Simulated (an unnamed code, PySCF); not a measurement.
Timings for C4H8B2: r²SCAN, CCSD(T) and more

C4H8B2 (SMILES BC(B)=CC=C) has 14 atoms, and is taken here as neutral and with spin multiplicity 1. A run at the CCSD(T)/def2-SVP level (124 basis functions) needed 11 s in the unnamed code, on 2 threads of an Intel Xeon 6975P-C (Granite Rapids).

Neighbour distances: C–C 1.35 to 1.45 Å, B–C 1.54 to 1.55 Å, C–H 1.09 to 1.10 Å, B–H 1.21 Å. Single points, computed with the unnamed code. Each run used 2 threads of an Intel Xeon 6975P-C (Granite Rapids).

Method   Basis                       Energy (hartree)  Correlation energy (hartree)  Wall time  Notes
MP2      def2-TZVPP (298 functions)  −206.33467        −0.83722                      9.3 s      6 frozen orbitals
CCSD(T)  def2-SVP (124 functions)    −206.06010        −0.78646                      11 s       6 frozen orbitals

No cost ratio is given, since the runs differ in settings.

Another geometry was used too. Neighbour distances: C–C 1.33 to 1.44 Å, B–C 1.54 to 1.55 Å, C–H 1.08 Å, B–H 1.17 Å. NMR calculation with field gradients, a triplet excitation and fields on a grid, computed with PySCF 2.14.0 (with in-house routines). Settings: pcSseg-1 (142 functions); density fitting; PBE0. Result: mean C shielding 30.1 ppm, mean H shielding 24.71 ppm, HOMO–LUMO gap 4.69 eV.

Neighbour distances: C–C 1.33 to 1.44 Å, B–C 1.54 to 1.55 Å, C–H 1.08 Å, B–H 1.17 Å. Single point, computed with the unnamed code. Settings: def2-SVP (124 functions); no search from other starts. r²SCAN-D4 took 4.2 s on 2 threads of an Intel Xeon at 2.7 GHz. Result: energy −206.55667 hartree.

The CCSD(T)/def2-SVP run was launched with:
    dft run input.yaml --threads 2 --pin off --max-ram 5220MiB --events-out events.jsonl --progress --plain --runs-dir runs

Each time is the wall time of a single run on a host shared with other jobs, which makes it rough. The times of the unnamed code are those of a development build of December 2026. Unless noted, its times include a search for a lower state from other starts. The results hold for the settings shown, and need not be converged.
